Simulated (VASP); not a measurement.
GeSi5 at 2 levels of theory: results, times and hardware

The system is a crystal of composition GeSi5. A run at the r²SCAN level (6 atoms, 12×12×10 k mesh) finished in 29 min in VASP, with 1 MPI rank on a virtual AMD Turin.

Cell: 6 atoms, space group P-62m, edges of 4.910, 4.910 and 4.436 Å, angles of 90°, 90° and 120°, 15.43 Å³ per atom. Single points with forces and stress, run with VASP 6.6.1. Settings: a 12×12×10 k mesh; no spin polarisation.

Method  Basis                   Gap (eV)  Pressure (GPa)  Largest force (eV/Å)  Wall time  Hardware
PBE     PAW (Ge_d, Si), 520 eV  none      0.0             0.003                 4.4 min    1 MPI rank, Intel Xeon Platinum 8259CL (Cascade Lake)
r²SCAN  PAW (Ge_d, Si), 550 eV  none      −2.7            0.095                 29 min     1 MPI rank, virtual AMD Turin

No cost ratio is given, since the runs differ in hardware and settings. The time of r²SCAN includes a first step with PBE, which took 5.5 min. A busy host probably lengthened the run of r²SCAN.

Each step of the r²SCAN run was launched with:
    mpirun -np 1 vasp_std > vasp.out

Times are wall-clock times, each measured once on a host shared with other jobs, which makes it rough. The results hold for the settings shown, and need not be converged.
